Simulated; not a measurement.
How long does CCSD(T) take for BSiH3BrCl?

BSiH3BrCl (SMILES Cl[SiH2]BBr) has 7 atoms, and is taken here as neutral and with spin multiplicity 1. A run at the CCSD(T)/def2-TZVPP level (205 basis functions) finished in 55 s, on 2 threads of an Intel Xeon Platinum 8581C (Emerald Rapids). Every run below took under a minute.

Neighbour distances include: B–Br 1.90 Å, Si–Cl 2.06 Å, B–Si 2.01 Å, Si–H 1.49 Å. Single points, run with an electronic-structure code. Each one ran with 2 threads of an Intel Xeon Platinum 8581C (Emerald Rapids).

Method        Basis                       Energy (hartree)  Correlation energy (hartree)  HOMO–LUMO gap (eV)  Dipole (D)  Wall time  Notes
LDA           def2-TZVPP (205 functions)  −3344.07648       –                             3.00                –           1.1 s
revPBE-D4     def2-TZVPP (205 functions)  −3350.23335       –                             3.18                –           1.8 s
B97M-V        def2-TZVPP (205 functions)  −3349.94770       –                             3.69                –           7.5 s
r²SCAN-D4     def2-TZVPP (205 functions)  −3350.50286       –                             3.64                1.05        3.6 s      also forces
CAM-B3LYP-D4  def2-TZVPP (205 functions)  −3350.72213       –                             7.73                –           3.3 s
HSE06-D4      def2-TZVPP (205 functions)  −3349.97620       –                             4.48                –           3.2 s
PBE0-D4       def2-TZVPP (205 functions)  −3349.98841       –                             5.26                –           2.8 s
PBE-QIDH      def2-TZVPP (205 functions)  −3349.50203       –                             –                   –           4.6 s      20 frozen orbitals
MP2           def2-QZVPP (376 functions)  −3348.48516       −1.03437                      –                   –           17 s       20 frozen orbitals
RPA@PBE       def2-TZVPP (205 functions)  −3348.46047       −1.13674                      –                   –           3.2 s      20 frozen orbitals
CCSD(T)       def2-TZVPP (205 functions)  −3348.13545       −0.75666                      –                   –           55 s       20 frozen orbitals

On like hardware and at like settings, PBE-QIDH/def2-TZVPP took about 4.3 times as long as LDA/def2-TZVPP, RPA@PBE/def2-TZVPP about 3.1 times and CCSD(T)/def2-TZVPP about 52 times. No ratio to LDA/def2-TZVPP is drawn for r²SCAN-D4/def2-TZVPP or MP2/def2-QZVPP, since the runs differ in settings.

The CCSD(T)/def2-TZVPP run was launched with:
    dft run in.yaml --threads 2 --pin off --events-out ev --progress --plain --max-ram 4352MiB

Times are wall-clock times, each measured once on a shared host, where other jobs can slow it. The program was a development build of December 2026, and later builds may differ in speed. Unless noted, its times include a search for a lower state from other starts. Results belong to these settings; their convergence is not shown here.
